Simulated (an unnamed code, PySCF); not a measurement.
The cost of calculations on C2H8O2Si

C2H8O2Si (SMILES CO[SiH2]OC) has 13 atoms, and is taken here as neutral and with spin multiplicity 1. A run at the CCSD(T)/def2-TZVPP level (278 basis functions) took 19 s in the unnamed code, on one NVIDIA H100 GPU and 2 threads of an AMD EPYC 7R13 (Zen 3). Every run below took under a minute.

Neighbour distances: Si–O 1.63 to 1.64 Å, C–O 1.41 Å, Si–H 1.48 to 1.49 Å, C–H 1.09 to 1.10 Å. Single points, run with the unnamed code. Hardware for each run: one NVIDIA H100 GPU and 2 threads of an AMD EPYC 7R13 (Zen 3).

Method     Basis                       Energy (hartree)  Correlation energy (hartree)  HOMO–LUMO gap (eV)  Dipole (D)  Wall time  Notes
PBE-D4     def2-TZVPP (278 functions)  −520.71160        –                             6.54                1.58        14 s       also forces
r²SCAN-D4  def2-TZVPP (278 functions)  −520.98554        –                             7.36                1.64        13 s       also forces
PBE0-D4    def2-TZVPP (278 functions)  −520.75663        –                             8.91                –           12 s
ωB97M-V    def2-TZVPP (278 functions)  −521.01852        –                             12.86               1.70        14 s       also forces
ωB97X-V    def2-TZVPP (278 functions)  −521.01778        –                             13.33               –           12 s
B2PLYP     def2-TZVPP (278 functions)  −520.84330        –                             –                   –           14 s       9 frozen orbitals
MP2        def2-QZVPP (538 functions)  −520.27173        −1.01551                      –                   –           15 s       9 frozen orbitals
CCSD(T)    def2-TZVPP (278 functions)  −520.25975        −1.02472                      –                   –           19 s       9 frozen orbitals

No ratio to PBE-D4/def2-TZVPP is drawn for the higher levels, because of different settings or a GPU on a shared host. A busy host probably lengthened these runs.

Another geometry was used too. Neighbour distances: Si–O 1.64 Å, C–O 1.41 Å, Si–H 1.48 Å, C–H 1.09 to 1.10 Å. Single points, run with the unnamed code. Settings: def2-TZVPP (278 functions). Hardware for each run: 4 threads of an Intel Xeon Platinum 8259CL (Cascade Lake).

Method   Energy (hartree)  Correlation energy (hartree)  HOMO–LUMO gap (eV)  Wall time  Notes
LDA      −518.12403        –                             6.61                5.5 s
RPA@PBE  −520.73070        −1.55738                      –                   5.5 s      9 frozen orbitals

No cost ratio is given, because of possibly different loads on the hosts.

Another geometry was used too. Neighbour distances: Si–O 1.61 to 1.63 Å, C–O 1.39 to 1.40 Å, Si–H 1.45 to 1.47 Å, C–H 1.09 Å. NMR calculations, run with PySCF 2.14.0 (with in-house routines). Settings: pcSseg-1 (132 functions); density fitting.

Method  Mean C shielding (ppm)  Mean H shielding (ppm)  HOMO–LUMO gap (eV)
KT3     132.7                   27.65                   6.73
PBE0    135.3                   27.65                   9.00

The CCSD(T)/def2-TZVPP run was launched with:
    dft run in.yaml --threads 2 --pin off --events-out ev --progress --plain --max-ram 32768MiB --backend cuda --devices 0, --max-vram 18GiB

Times are wall-clock times, each measured once on a shared host, where other jobs can slow it. Other jobs may have used the GPU too. The times of the unnamed code are those of a development build of December 2026. Unless noted, its times include a search for a lower state from other starts. Results belong to these settings; their convergence is not shown here.
